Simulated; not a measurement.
# The cost of calculations on C5H4ClN

C5H4ClN (SMILES N#CC1C=CC1Cl) has 11 atoms, and is taken here as neutral and with spin multiplicity 1. A run at the r²SCAN-D4/def2-SVP level (122 basis functions) took 2.6 s, on 2 threads of an Intel Xeon at 2.7 GHz. Every run below took under ten seconds.

Neighbour distances: C–Cl 1.78 Å, C–N 1.14 Å, C–C 1.33 to 1.56 Å, C–H 1.07 to 1.09 Å. Single points, computed with an electronic-structure code. Each one ran with 2 threads of an Intel Xeon at 2.7 GHz.

| Method | Basis | Energy (hartree) | Wall time | Notes |
| --- | --- | --- | --- | --- |
| r²SCAN-D4 | def2-SVP (122 functions) | −707.30318 | 2.6 s | no search from other starts |
| HF | STO-3G (43 functions) | −697.58191 | 0.43 s |  |

No cost ratio is given, since the runs differ in settings.

The r²SCAN-D4/def2-SVP run was launched with `dft run input.yaml --threads 2 --pin off --max-ram 4350MiB --events-out events.jsonl --progress --plain --runs-dir runs`.

Times are wall-clock times, each measured once on a host shared with other jobs, which makes it rough. The program was a development build of December 2026, and later builds may differ in speed. Unless noted, its times include a search for a lower state from other starts. The results hold for the settings shown, and need not be converged.
